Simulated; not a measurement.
Timings for MgGeH2: PBE, CCSDT(Q) and more

MgGeH2 has 4 atoms, and is taken here with a charge of +1 and with spin multiplicity 4, which need not be its ground state. A run at the CCSDT(Q)/cc-pVTZ level (105 basis functions) took 13 s, on one NVIDIA H100 GPU and 2 threads of an AMD EPYC 7R13 (Zen 3). Every run below took under a minute.

Neighbour distances: Mg–Ge 2.53 Å, Ge–H 1.56 Å, Mg–H 1.70 Å. Single points, run with an electronic-structure code. Settings: cc-pVTZ (105 functions); unrestricted.

Method    Energy (hartree)  Correlation energy (hartree)  Wall time  Hardware                                            Notes
PBE       −2277.47004       –                             3.3 s      1 × NVIDIA H100 + 2 threads, AMD EPYC 7R13 (Zen 3)
r²SCAN    −2277.87597       –                             4.4 s      1 × NVIDIA H100 + 2 threads, AMD EPYC 7R13 (Zen 3)  also forces
HF        −2275.81348       –                             5.5 s      1 thread, AMD EPYC 7R13 (Zen 3)
B3LYP     −2277.97703       –                             2.6 s      1 × NVIDIA H100 + 2 threads, AMD EPYC 7R13 (Zen 3)
PBE0      −2277.53839       –                             3.2 s      1 × NVIDIA H100 + 2 threads, AMD EPYC 7R13 (Zen 3)  also forces
ωB97X-V   −2277.65894       –                             6.0 s      1 × NVIDIA H100 + 2 threads, AMD EPYC 7R13 (Zen 3)
B2PLYP    −2277.37352       –                             4.0 s      1 × NVIDIA H100 + 2 threads, AMD EPYC 7R13 (Zen 3)  19 frozen orbitals
RPA@PBE   −2276.03594       −0.26279                      6.0 s      1 × NVIDIA H100 + 2 threads, AMD EPYC 7R13 (Zen 3)  19 frozen orbitals
CCSDT(Q)  −2275.94107       −0.12755                      13 s       1 × NVIDIA H100 + 2 threads, AMD EPYC 7R13 (Zen 3)  19 frozen orbitals

No ratio to PBE is drawn for the higher levels, because of different settings or searches for a lower state. The T1 diagnostic reaches 0.051, so coupled cluster is less dependable here than usual.

The CCSDT(Q) run was launched with:
    dft run in.yaml --threads 2 --pin off --events-out ev --progress --plain --max-ram 16896MiB --backend cuda --devices 0, --max-vram 18GiB

Each time is the wall time of a single run on a shared host, where other jobs can slow it. Other jobs may have used the GPU too. The times of the program are those of a development build of December 2026. Unless noted, its times include a search for a lower state from other starts. Results belong to these settings; their convergence is not shown here.
